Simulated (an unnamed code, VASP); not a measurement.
# Si2O2 at 6 levels of theory: results, times and hardware

The system is a slab of composition Si2O2. A run at the HSE06 level (4 atoms, 4×6×1 k mesh) took 21 s in the unnamed code, on one NVIDIA H100 GPU and 2 threads of an AMD EPYC 7R13 (Zen 3).

Cell: 4 atoms, edges of 4.389, 2.655 and 27.123 Å, angles of 90°. Single points with forces and stress, computed with the unnamed code. Settings: no spin polarisation.

| Method | Basis | k mesh | Gap (eV) | Largest force (eV/Å) | Wall time | Hardware | Notes |
| --- | --- | --- | --- | --- | --- | --- | --- |
| PBE | PAW, 420 eV | 4×6×1 | 1.39 | 0.480 | 2.7 s | 4 threads, Arm Neoverse V1 | also fields on a grid |
| r²SCAN | PAW, 500 eV | 6×10×1 | 1.44 | 0.006 | 14 s | 2 threads, AMD EPYC 7R13 (Zen 3) | also bands on a path |
| HF | PAW, 420 eV | 4×6×1 | 7.77 | 1.046 | 23 s | 1 × NVIDIA H100 + 2 threads, AMD EPYC 7R13 (Zen 3) | also bands on a path |
| HSE06 | PAW, 420 eV | 4×6×1 | 2.01 | 0.168 | 21 s | 1 × NVIDIA H100 + 2 threads, AMD EPYC 7R13 (Zen 3) | also bands on a path |
| PBE0 | PAW, 420 eV | 4×6×1 | 2.69 | 0.177 | 18 s | 1 × NVIDIA H100 + 2 threads, AMD EPYC 7R13 (Zen 3) | also bands on a path |

No ratio to PBE is drawn for r²SCAN, HSE06 or PBE0, since the runs differ in hardware and settings. From PBE to HSE06 the gap goes from 1.39 to 2.01 eV.

Another structure of this composition, at the start: 4 atoms, edges of 4.512, 2.686 and 27.123 Å, angles of 90°. Relaxations of the atoms and part of the cell, computed with the unnamed code. Settings: a 6×8×1 k mesh; no spin polarisation. Each one ran with one NVIDIA H100 GPU and 2 threads of an AMD EPYC 7R13 (Zen 3).

| Method | Basis | Gap (eV) | Wall time |
| --- | --- | --- | --- |
| LDA | PAW, 420 eV | 1.25 | 37 s |
| r²SCAN | PAW, 500 eV | 1.44 | 15 s |

No ratio is drawn from the two times, since the runs differ in settings.

Cell: 4 atoms, edges of 4.389, 2.655 and 27.123 Å, angles of 90°. Single points with forces and stress, run with VASP 6.6.1. Settings: no spin polarisation.

| Method | Basis | k mesh | Gap (eV) | Largest force (eV/Å) | Hardware | Notes |
| --- | --- | --- | --- | --- | --- | --- |
| PBE | PAW (O, Si), 520 eV | 4×8×1 | 1.41 | 0.492 | 1 MPI rank, AMD EPYC (Zen 5) |  |
| r²SCAN | PAW (O, Si), 580 eV | 4×8×1 | 1.47 | 0.009 | 1 MPI rank, AMD EPYC (Zen 5) | also fields on a grid |
| PBE0 | PAW (O, Si), 520 eV | 4×6×1 | 2.75 | 0.191 | 1 MPI rank, Intel Xeon |  |

The starting cell is the same as just above. Relaxation of the atoms and part of the cell, computed with the unnamed code. Settings: plane waves to 420 eV with PAW; a 4×6×1 k mesh; no spin polarisation. HSE06 took 75 s on one NVIDIA H100 GPU and 2 threads of an AMD EPYC 7R13 (Zen 3). Result: gap 2.25 eV.

Each step of the PBE0 (VASP) run was launched with `mpirun -np 1 vasp_std > vasp.out`.

Each time is the wall time of a single run on a shared host, where other jobs can slow it. Other jobs may have used the GPU too. The times of the unnamed code are those of a development build of December 2026. Gaps lie between the cell's highest filled and lowest empty level on the k mesh. Results belong to these settings; their convergence is not shown here.
